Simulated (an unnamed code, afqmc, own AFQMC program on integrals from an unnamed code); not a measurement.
# ScClF: results and run times by method

ScClF has 3 atoms, and is taken here as neutral and with spin multiplicity 4, which need not be its ground state. A run at the CCSD(T)/def2-QZVPP level (220 basis functions) took 40 s in the unnamed code, on one NVIDIA H100 GPU and 1 thread of an AMD EPYC 7R13 (Zen 3).

Neighbour distances: Sc–Cl 2.69 Å, Sc–F 1.92 Å. Single points, computed with the unnamed code. Settings: unrestricted.

| Method | Basis | Energy (hartree) | Correlation energy (hartree) | Wall time | Hardware | Notes |
| --- | --- | --- | --- | --- | --- | --- |
| PBE | def2-TZVP (113 functions) | −1320.26585 | – | 28 s | 1 thread, AMD EPYC 7R13 (Zen 3) |  |
| r²SCAN | def2-TZVP (113 functions) | −1320.66565 | – | 57 s | 1 thread, AMD EPYC 7R13 (Zen 3) |  |
| B3LYP | def2-TZVP (113 functions) | −1320.80222 | – | 16 s | 1 thread, AMD EPYC 7R13 (Zen 3) |  |
| PBE0 | def2-TZVP (113 functions) | −1320.33039 | – | 15 s | 1 thread, AMD EPYC 7R13 (Zen 3) |  |
| ωB97M-V | def2-TZVP (113 functions) | −1320.67070 | – | 68 s | 1 thread, AMD EPYC 7R13 (Zen 3) |  |
| B2PLYP | def2-TZVP (113 functions) | −1320.35227 | – | 20 s | 1 thread, AMD EPYC 7R13 (Zen 3) | 15 frozen orbitals |
| CCSD(T) | def2-TZVPP (137 functions) | −1319.27384 | −0.49693 | 20 s | 1 × NVIDIA H100 + 1 thread, AMD EPYC 7R13 (Zen 3) | 15 frozen orbitals |
| CCSD(T) | def2-QZVPP (220 functions) | −1319.35088 | −0.54172 | 40 s | 1 × NVIDIA H100 + 1 thread, AMD EPYC 7R13 (Zen 3) | 15 frozen orbitals |
| CCSDT(Q) | def2-SVP (63 functions) | −1318.75342 | −0.35870 | 20 s | 1 × NVIDIA H100 + 1 thread, AMD EPYC 7R13 (Zen 3) | 15 frozen orbitals |

No ratio to PBE/def2-TZVP is drawn for the higher levels, because of different hardware or settings or searches for a lower state.

The geometry is the same as above. Single point, computed with afqmc (an in-house AFQMC program). Settings: def2-SVP (63 functions); unrestricted; 17 correlated electrons; integrals made beforehand. AFQMC/CISD (phaseless, with the CISD trial state; statistical error 0.18 millihartree) result: energy −1318.75214 hartree.

Neighbour distances at the start: Sc–Cl 2.22 Å, Sc–F 1.78 Å. Geometry optimisation, run with the unnamed code. Settings: def2-SVP (63 functions); unrestricted. PBE0 took 45 s on one NVIDIA H100 GPU and 1 thread of an AMD EPYC 7R13 (Zen 3). Result: energy −1319.95248 hartree, dipole 2.36 D.

The CCSD(T)/def2-QZVPP run was launched with `dft run in.yaml --threads 1 --pin off --events-out ev --progress --plain --max-ram 24576MiB --backend cuda --devices 0, --max-vram 18GiB`.

Times are wall-clock times, each measured once on a host shared with other jobs, which makes it rough. Other jobs may have used the GPU too. The unnamed code was a development build of December 2026, and later builds may differ in speed. Unless noted, its times include a search for a lower state from other starts. The results hold for the settings shown, and need not be converged.
